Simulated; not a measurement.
# What HF and B2PLYP cost for CH6ClPSi

CH6ClPSi has 10 atoms, and is taken here with a charge of +1 and with spin multiplicity 2. A run at the B2PLYP/def2-TZVP level (178 basis functions) needed 36 s, on 2 threads of an Arm Neoverse V1. Every run below took under a minute.

Neighbour distances include: Si–P 2.25 Å, C–Cl 1.78 Å, Si–C 1.89 Å, P–H 1.42 Å. Single points, computed with an electronic-structure code. Settings: unrestricted. Hardware for each run: 2 threads of an Arm Neoverse V1.

| Method | Basis | Energy (hartree) | Wall time | Notes |
| --- | --- | --- | --- | --- |
| HF | def2-SVP (98 functions) | −1129.82909 | 1.7 s |  |
| r²SCAN50-D4 | 6-31G (60 functions) | −1132.10704 | 17 s |  |
| B2PLYP | def2-TZVP (178 functions) | −1132.02709 | 36 s | 16 frozen orbitals; also forces |

No ratio to HF/def2-SVP is drawn for r²SCAN50-D4/6-31G or B2PLYP/def2-TZVP, since the runs differ in settings.

The B2PLYP/def2-TZVP run was launched with `dft run in.yaml --threads 2 --pin off --events-out ev --progress --plain --max-ram 4352MiB`.

Times are wall-clock times, each measured once on a shared host, where other jobs can slow it. The times of the program are those of a development build of December 2026. Unless noted, its times include a search for a lower state from other starts. Results belong to these settings; their convergence is not shown here.
